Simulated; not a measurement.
# C2H6FNOSi: results and run times by method

C2H6FNOSi (SMILES NC1(O)[SiH2]C1F) has 12 atoms, and is taken here as neutral and with spin multiplicity 1. A run at the CCSD(T)/def2-TZVPP level (281 basis functions) needed 4.5 min, on 4 threads of an Arm Neoverse V2. Every run below took under five minutes.

Neighbour distances include: Si–C 1.88 Å, C–F 1.38 Å, C–O 1.40 Å, C–N 1.41 Å. Single points, run with an electronic-structure code. Each one ran with 4 threads of an Arm Neoverse V2.

| Method | Basis | Energy (hartree) | Correlation energy (hartree) | HOMO–LUMO gap (eV) | Dipole (D) | Wall time | Notes |
| --- | --- | --- | --- | --- | --- | --- | --- |
| BLYP-D4 | def2-TZVPP (281 functions) | −599.15012 | – | 4.64 | – | 1.9 s |  |
| revPBE-D4 | def2-TZVPP (281 functions) | −599.08042 | – | 4.68 | – | 1.9 s |  |
| B97M-V | def2-TZVPP (281 functions) | −599.06508 | – | 5.10 | – | 9.0 s |  |
| r²SCAN-D4 | def2-TZVPP (281 functions) | −599.02920 | – | 5.15 | 1.09 | 4.6 s | also forces |
| HSE06-D4 | def2-TZVPP (281 functions) | −598.74143 | – | 5.90 | – | 3.4 s |  |
| PBE0-D4 | def2-TZVPP (281 functions) | −598.76311 | – | 6.67 | – | 2.9 s |  |
| r²SCANh-D4 | def2-TZVPP (281 functions) | −599.00992 | – | 5.89 | – | 4.9 s |  |
| B2PLYP | def2-TZVPP (281 functions) | −598.86777 | – | – | – | 6.0 s | 10 frozen orbitals |
| MP2 | def2-QZVPP (535 functions) | −598.23489 | −1.24118 | – | – | 25 s | 10 frozen orbitals |
| RPA@PBE | def2-TZVPP (281 functions) | −598.72335 | −1.82845 | – | – | 7.0 s | 10 frozen orbitals |
| CCSD(T) | def2-TZVPP (281 functions) | −598.20389 | −1.23303 | – | – | 4.5 min | 10 frozen orbitals |

At the same numerical settings on the same kind of machine, B2PLYP/def2-TZVPP took about 3.1 times as long as BLYP-D4/def2-TZVPP, RPA@PBE/def2-TZVPP about 3.6 times and CCSD(T)/def2-TZVPP about 140 times. No ratio to BLYP-D4/def2-TZVPP is drawn for r²SCAN-D4/def2-TZVPP or MP2/def2-QZVPP, since the runs differ in settings.

Each time is the wall time of a single run on a shared host, where other jobs can slow it. The program was a development build of December 2026, and later builds may differ in speed. Unless noted, its times include a search for a lower state from other starts. Results belong to these settings; their convergence is not shown here.
